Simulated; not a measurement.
# How long does CCSD(T) take for C2H7BGa?

C2H7BGa has 11 atoms, and is taken here with a charge of +1 and with spin multiplicity 1. A run at the CCSD(T)/def2-SVP level (109 basis functions) finished in 9.3 s, on 2 threads of an Arm Neoverse V2.

Neighbour distances include: Ga–B 2.39 Å, C–C 1.53 Å, B–C 1.58 to 1.79 Å, C–H 1.09 to 1.18 Å. Single points, computed with an electronic-structure code. Hardware for each run: 2 threads of an Arm Neoverse V2.

| Method | Basis | Energy (hartree) | Correlation energy (hartree) | HOMO–LUMO gap (eV) | Wall time | Notes |
| --- | --- | --- | --- | --- | --- | --- |
| PBE0 | def2-TZVPD (228 functions) | −2029.50674 | – | 6.69 | 7.8 s | also forces |
| MP2 | def2-TZVPP (239 functions) | −2028.18811 | −0.66580 | – | 5.4 s | 12 frozen orbitals |
| CCSD(T) | def2-SVP (109 functions) | −2027.79708 | −0.63805 | – | 9.3 s | 12 frozen orbitals |

No ratio to PBE0/def2-TZVPD is drawn for MP2/def2-TZVPP or CCSD(T)/def2-SVP, since the runs differ in settings.

The CCSD(T)/def2-SVP run was launched with `dft run input.yaml --threads 2 --pin off --max-ram 4350MiB --events-out events.jsonl --progress --plain --runs-dir runs`.

Each time is the wall time of a single run on a host shared with other jobs, which makes it rough. The times of the program are those of a development build of December 2026. Unless noted, its times include a search for a lower state from other starts. Results belong to these settings; their convergence is not shown here.
